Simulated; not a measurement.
What PBE and r²SCAN cost for VN

The system is a wire of composition VN. A relaxation of the atoms and part of the cell at the r²SCAN level (2 atoms, 1×1×17 k mesh) needed 7.3 min, on 2 threads of an Intel Xeon at 2.5 GHz (Skylake/Cascade Lake). Every run below took under ten minutes.

Starting cell: 2 atoms, edges of 9.000, 9.300 and 3.697 Å, angles of 90°. Relaxation of the atoms and part of the cell, run with an electronic-structure code. Further output: populations and fields on a grid. Settings: plane waves to 500 eV with PAW; a 1×1×17 k mesh; spin-polarised. r²SCAN took 7.3 min on 2 threads of an Intel Xeon at 2.5 GHz (Skylake/Cascade Lake). Result: no gap, net moment 2.00 μB.

Another structure of this composition, at the start: 2 atoms, edges of 9.800, 9.300 and 3.334 Å, angles of 90°. Relaxation of the atoms and part of the cell, computed with an electronic-structure code. Further output: populations and fields on a grid. Settings: plane waves to 420 eV with PAW; a 1×1×19 k mesh; spin-polarised. PBE took 30 s on 2 threads of an Intel Xeon Platinum 8488C (Sapphire Rapids). Result: gap 0.07 eV, net moment 2.00 μB.

The r²SCAN run was launched with:
    dft run input.yaml --threads 2 --pin off --max-ram 5120MiB --backend cpu --events-out ev --progress --plain --runs-dir out

Times are wall-clock times, each measured once on a host shared with other jobs, which makes it rough. The times of the program are those of a development build of December 2026. With spin, its times can include a search for a lower state. Gaps lie between the cell's highest filled and lowest empty level on the k mesh. The 1×1×17 mesh is coarse, and a denser one would cost more. Some runs may not have reached the lowest state. Results belong to these settings; their convergence is not shown here.
